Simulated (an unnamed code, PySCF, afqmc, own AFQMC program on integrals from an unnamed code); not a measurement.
CH2: results and run times by method

CH2 has 3 atoms, and is taken here as neutral and with spin multiplicity 3, which need not be its ground state. A run at the full CI/aug-cc-pVDZ level (41 basis functions) finished in 3.3 s in the unnamed code, on one NVIDIA H100 GPU and 5 threads of an AMD EPYC 7R13 (Zen 3).

Neighbour distances: C–H 1.13 Å. Single points, computed with the unnamed code.

Method    Basis                       Energy (hartree)  Correlation energy (hartree)  Wall time  Hardware                                            Notes
PBE       aug-cc-pVDZ (41 functions)  −39.07585         –                             0.42 s     1 thread, AMD EPYC 7R13 (Zen 3)                     unrestricted
r²SCAN    aug-cc-pVDZ (41 functions)  −39.11658         –                             0.85 s     1 thread, AMD EPYC 7R13 (Zen 3)                     unrestricted
HF        aug-cc-pVDZ (41 functions)  −38.90842         –                             0.12 s     1 thread, AMD EPYC 7R13 (Zen 3)                     unrestricted
B3LYP     aug-cc-pVDZ (41 functions)  −39.13826         –                             0.48 s     1 thread, AMD EPYC 7R13 (Zen 3)                     unrestricted
PBE0      aug-cc-pVDZ (41 functions)  −39.08644         –                             0.39 s     1 thread, AMD EPYC 7R13 (Zen 3)                     unrestricted
ωB97M-V   aug-cc-pVDZ (41 functions)  −39.10591         –                             1.3 s      1 thread, AMD EPYC 7R13 (Zen 3)                     unrestricted
PBE-QIDH  aug-cc-pVDZ (41 functions)  −39.07298         –                             0.51 s     1 thread, AMD EPYC 7R13 (Zen 3)                     1 frozen orbital; unrestricted
RPA@PBE   aug-cc-pVDZ (41 functions)  −39.10334         −0.20130                      0.54 s     1 thread, AMD EPYC 7R13 (Zen 3)                     1 frozen orbital; unrestricted
CCSD(T)   aug-cc-pVDZ (41 functions)  −39.03029         −0.12187                      0.82 s     1 thread, AMD EPYC 7R13 (Zen 3)                     1 frozen orbital; unrestricted
CCSD(T)   aug-cc-pVTZ (92 functions)  −39.06097         −0.14345                      3.6 s      1 × NVIDIA H100 + 2 threads, AMD EPYC 7R13 (Zen 3)  1 frozen orbital; unrestricted; also forces
CCSDT(Q)  aug-cc-pVDZ (41 functions)  −39.03090         −0.12248                      13 s       1 thread, AMD EPYC 7R13 (Zen 3)                     1 frozen orbital; unrestricted
CCSDTQ    aug-cc-pVDZ (41 functions)  −39.03091         −0.12249                      6.0 s      1 × NVIDIA H100 + 5 threads, AMD EPYC 7R13 (Zen 3)  1 frozen orbital; unrestricted
full CI   aug-cc-pVDZ (41 functions)  −39.03088         –                             3.3 s      1 × NVIDIA H100 + 5 threads, AMD EPYC 7R13 (Zen 3)  1 frozen orbital; restricted open-shell

No ratio to PBE/aug-cc-pVDZ is drawn for the higher levels, because of different hardware or settings or searches for a lower state. CCSDTQ/aug-cc-pVDZ lies 0.62 millihartree below CCSD(T)/aug-cc-pVDZ.

Another geometry was used too. Neighbour distances: C–H 1.06 Å. Single points, computed with PySCF 2.14.0. Settings: SBKJC (12 functions); unrestricted; core potential. Each run used 1 thread of an Arm Neoverse V1.

Method   Energy (hartree)  Correlation energy (hartree)  Dipole (D)
PBE      −6.68033          –                             0.90
r²SCAN   −6.68456          –                             0.83
PBE0     −6.68523          –                             0.88
B2PLYP   −6.63647          –                             –
MP2      −6.57344          −0.04477                      –
CISD     −6.58672          −0.05806                      –
CCSD(T)  −6.58815          −0.05949                      –
CCSDT    −6.58831          −0.05965                      –

No ratio to PBE is drawn for the higher levels, because of a very short run.

Another geometry was used too. Neighbour distances: C–H 1.09 Å. Single point, run with afqmc (an in-house AFQMC program). Settings: def2-TZVP (43 functions); unrestricted; 6 correlated electrons; integrals made beforehand. AFQMC/CISD (phaseless, with the CISD trial state; statistical error 0.04 millihartree) result: energy −39.07377 hartree.

Neighbour distances at the start: C–H 1.08 Å. Geometry optimisations, computed with the unnamed code. Settings: def2-TZVPP (59 functions); unrestricted. Each run used 1 thread of an Intel Xeon at 2.5 GHz (Skylake/Cascade Lake).

Method     Energy (hartree)  Dipole (D)  Wall time  Notes
PBE-D4     −39.10570         0.63        8.3 s
r²SCAN-D4  −39.14636         0.60        11 s
B3LYP-D4   −39.17056         0.64        8.1 s
B2PLYP     −39.12701         –           24 s       1 frozen orbital

No ratio to PBE-D4 is drawn for r²SCAN-D4, B3LYP-D4 or B2PLYP, because of possibly different numbers of steps.

The full CI/aug-cc-pVDZ run was launched with:
    dft run in.yaml --threads 5 --pin off --events-out ev --progress --plain --max-ram 130560MiB --backend cuda --devices 0, --max-vram 75GiB

Each time is the wall time of a single run on a shared host, where other jobs can slow it. Other jobs may have used the GPU too. The unnamed code was a development build of December 2026, and later builds may differ in speed. Unless noted, its times include a search for a lower state from other starts. The results hold for the settings shown, and need not be converged.
